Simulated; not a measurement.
# C3H5F3O: results and run times by method

C3H5F3O (SMILES CC(F)(F)OCF) has 12 atoms, and is taken here as neutral and with spin multiplicity 1. A run at the CCSD(T)/def2-TZVPP level (287 basis functions) took 13 min, on 4 threads of an Arm Neoverse V1.

Neighbour distances: C–F 1.36 Å, C–O 1.37 to 1.39 Å, C–C 1.50 Å, C–H 1.09 Å. Single points, computed with an electronic-structure code. Each one ran with 4 threads of an Arm Neoverse V1.

| Method | Basis | Energy (hartree) | Correlation energy (hartree) | HOMO–LUMO gap (eV) | Dipole (D) | Wall time | Notes |
| --- | --- | --- | --- | --- | --- | --- | --- |
| LDA | def2-TZVPP (287 functions) | −488.79575 | – | 8.72 | – | 1.8 s |  |
| revPBE-D4 | def2-TZVPP (287 functions) | −492.16494 | – | 8.68 | – | 2.9 s |  |
| B97M-V | def2-TZVPP (287 functions) | −492.17636 | – | 9.45 | – | 13 s |  |
| r²SCAN-D4 | def2-TZVPP (287 functions) | −492.08161 | – | 10.00 | 1.75 | 6.5 s | also forces |
| HSE06-D4 | def2-TZVPP (287 functions) | −491.78629 | – | 10.54 | – | 6.0 s |  |
| PBE0-D4 | def2-TZVPP (287 functions) | −491.80865 | – | 11.32 | – | 5.5 s |  |
| ωB97X-V | def2-TZVPP (287 functions) | −492.15123 | – | 15.71 | – | 12 s |  |
| PBE-QIDH | def2-TZVPP (287 functions) | −491.74047 | – | – | – | 11 s | 7 frozen orbitals |
| MP2 | def2-QZVPP (549 functions) | −491.54548 | −1.60384 | – | – | 58 s | 7 frozen orbitals |
| RPA@PBE | def2-TZVPP (287 functions) | −492.11422 | −2.28050 | – | – | 12 s | 7 frozen orbitals |
| CCSD(T) | def2-TZVPP (287 functions) | −491.47795 | −1.55783 | – | – | 13 min | 7 frozen orbitals |

With matching settings and hardware, PBE-QIDH/def2-TZVPP took about 6.3 times as long as LDA/def2-TZVPP, RPA@PBE/def2-TZVPP about 6.9 times and CCSD(T)/def2-TZVPP about 450 times. No ratio to LDA/def2-TZVPP is drawn for r²SCAN-D4/def2-TZVPP or MP2/def2-QZVPP, since the runs differ in settings.

The CCSD(T)/def2-TZVPP run was launched with `dft run in.yaml --threads 4 --pin off --events-out ev --progress --plain --max-ram 11315MiB`.

Times are wall-clock times, each measured once on a shared host, where other jobs can slow it. The program was a development build of December 2026, and later builds may differ in speed. Unless noted, its times include a search for a lower state from other starts. The results hold for the settings shown, and need not be converged.
